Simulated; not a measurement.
# The cost of calculations on C2H6ClFSi

C2H6ClFSi (SMILES CC(Cl)[SiH2]F) has 11 atoms, and is taken here as neutral and with spin multiplicity 3, which need not be its ground state. A run at the ωB97X/cc-pVTZ level (242 basis functions) needed 64 s, on 4 threads of an Arm Neoverse V1. Every run below took under five minutes.

Neighbour distances include: C–Cl 1.80 Å, Si–F 1.61 Å, Si–C 1.91 Å, C–C 1.52 Å. Single point, run with an electronic-structure code. Settings: def2-SVP (108 functions); unrestricted; no search from other starts. r²SCAN-D4 took 11 s on 2 threads of an AMD EPYC (Zen 3). Result: energy −928.67234 hartree.

Another geometry was used too. Neighbour distances include: C–Cl 1.78 Å, Si–F 1.63 Å, Si–C 1.86 Å, C–C 1.61 Å. The geometry need not be a minimum. Single point with forces, run with an electronic-structure code. Settings: cc-pVTZ (242 functions); unrestricted. ωB97X took 64 s on 4 threads of an Arm Neoverse V1. Result: energy −929.21869 hartree, dipole 1.19 D.

The ωB97X/cc-pVTZ run was launched with `dft run in.yaml --threads 4 --pin off --events-out ev --progress --plain --max-ram 10444MiB`.

Times are wall-clock times, each measured once on a shared host, where other jobs can slow it. The times of the program are those of a development build of December 2026. Unless noted, its times include a search for a lower state from other starts. Results belong to these settings; their convergence is not shown here.
